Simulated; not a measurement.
How long does CCSD(T) take for CH4AlS?

CH4AlS has 7 atoms, and is taken here as neutral and with spin multiplicity 2. A run at the CCSD(T)/def2-TZVPP level (171 basis functions) took 81 s, on 2 threads of an Arm Neoverse V2. Every run below took under five minutes.

Neighbour distances: Al–S 2.57 Å, C–S 1.56 Å, Al–H 1.59 to 1.60 Å, C–H 1.09 Å. Single points, run with an electronic-structure code. Settings: def2-TZVPP (171 functions); unrestricted. Each run used 2 threads of an Arm Neoverse V2.

Method     Energy (hartree)  Correlation energy (hartree)  Wall time  Notes
PBE-D4     −680.68799        –                             2.8 s
r²SCAN-D4  −680.97209        –                             8.0 s
B3LYP-D4   −681.10682        –                             4.5 s
PBE0-D4    −680.74480        –                             4.8 s
ωB97M-V    −680.98017        –                             15 s
CCSD(T)    −680.04935        −0.46809                      81 s       11 frozen orbitals

No ratio to PBE-D4 is drawn for the higher levels, because of different settings or searches for a lower state. ⟨S²⟩ of the unrestricted determinant reaches 1.00, against 0.75 for a pure spin state. The T1 diagnostic reaches 0.047, so coupled cluster is less dependable here than usual.

The CCSD(T) run was launched with:
    dft run in.yaml --threads 2 --pin off --events-out ev --progress --plain --max-ram 4352MiB

Times are wall-clock times, each measured once on a shared host, where other jobs can slow it. The program was a development build of December 2026, and later builds may differ in speed. Unless noted, its times include a search for a lower state from other starts. Results belong to these settings; their convergence is not shown here.
